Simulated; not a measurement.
# What r²SCAN and CCSD(T) cost for C4H6B2N2

C4H6B2N2 (SMILES Bc1cncnc1B) has 14 atoms, and is taken here as neutral and with spin multiplicity 1. A run at the CCSD(T)/def2-SVP level (142 basis functions) took 2.1 min, on 2 threads of an AMD EPYC (Zen 3). Every run below took under five minutes.

Neighbour distances include: C–N 1.33 to 1.35 Å, C–C 1.41 to 1.42 Å, B–C 1.54 to 1.56 Å, C–H 1.10 Å. Single points, computed with an electronic-structure code. Hardware for each run: 2 threads of an AMD EPYC (Zen 3).

| Method | Basis | Energy (hartree) | Correlation energy (hartree) | Wall time | Notes |
| --- | --- | --- | --- | --- | --- |
| MP2 | def2-TZVPP (332 functions) | −314.49813 | −1.19276 | 52 s | 8 frozen orbitals |
| CCSD(T) | def2-SVP (142 functions) | −314.03236 | −1.07545 | 2.1 min | 8 frozen orbitals |

No cost ratio is given, since the runs differ in settings.

Another geometry was used too. Neighbour distances include: C–N 1.31 to 1.34 Å, C–C 1.41 to 1.42 Å, B–C 1.55 to 1.57 Å, C–H 1.08 Å. Single point, run with an electronic-structure code. Settings: def2-SVP (142 functions); no search from other starts. r²SCAN-D4 took 6.9 s on 2 threads of an AMD EPYC (Zen 3). Result: energy −314.74937 hartree, HOMO–LUMO gap 2.19 eV.

The CCSD(T)/def2-SVP run was launched with `dft run input.yaml --threads 2 --pin off --max-ram 5220MiB --events-out events.jsonl --progress --plain --runs-dir runs`.

Times are wall-clock times, each measured once on a host shared with other jobs, which makes it rough. The program was a development build of December 2026, and later builds may differ in speed. Unless noted, its times include a search for a lower state from other starts. The results hold for the settings shown, and need not be converged.
